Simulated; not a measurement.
CH9AlBNSi: results and run times by method

CH9AlBNSi has 14 atoms, and is taken here as neutral and with spin multiplicity 1. A run at the CCSD(T)/def2-TZVPP level (303 basis functions) took 14 min, on 4 threads of an Arm Neoverse V1.

Neighbour distances include: Al–Si 2.79 Å, Si–N 1.70 Å, B–Si 2.01 Å, Al–C 2.10 Å. Single points, run with an electronic-structure code. Hardware for each run: 4 threads of an Arm Neoverse V1.

Method     Basis                       Energy (hartree)  Correlation energy (hartree)  HOMO–LUMO gap (eV)  Dipole (D)  Wall time  Notes
PBE-D4     def2-TZVPP (303 functions)  −654.66303        –                             4.16                1.99        3.8 s      also forces
r²SCAN-D4  def2-TZVPP (303 functions)  −654.99259        –                             4.62                2.06        7.5 s      also forces
B3LYP-D4   def2-TZVPP (303 functions)  −655.19281        –                             5.88                2.05        8.0 s      also forces
PBE0-D4    def2-TZVPP (303 functions)  −654.73651        –                             6.22                –           4.6 s
ωB97X-V    def2-TZVPP (303 functions)  −654.99831        –                             10.60               –           12 s
B2PLYP     def2-TZVPP (303 functions)  −654.76185        –                             –                   –           8.5 s      13 frozen orbitals
MP2        def2-QZVPP (581 functions)  −653.94198        −0.76123                      –                   –           36 s       13 frozen orbitals
CCSD(T)    def2-TZVPP (303 functions)  −653.96382        −0.80537                      –                   –           14 min     13 frozen orbitals

At the same numerical settings on the same kind of machine, r²SCAN-D4/def2-TZVPP took about 2.0 times as long as PBE-D4/def2-TZVPP, and B3LYP-D4/def2-TZVPP about 2.1 times. No ratio to PBE-D4/def2-TZVPP is drawn for the other higher levels, since the runs differ in settings.

The CCSD(T)/def2-TZVPP run was launched with:
    dft run in.yaml --threads 4 --pin off --events-out ev --progress --plain --max-ram 10444MiB

Each time is the wall time of a single run on a shared host, where other jobs can slow it. The times of the program are those of a development build of December 2026. Unless noted, its times include a search for a lower state from other starts. Results belong to these settings; their convergence is not shown here.
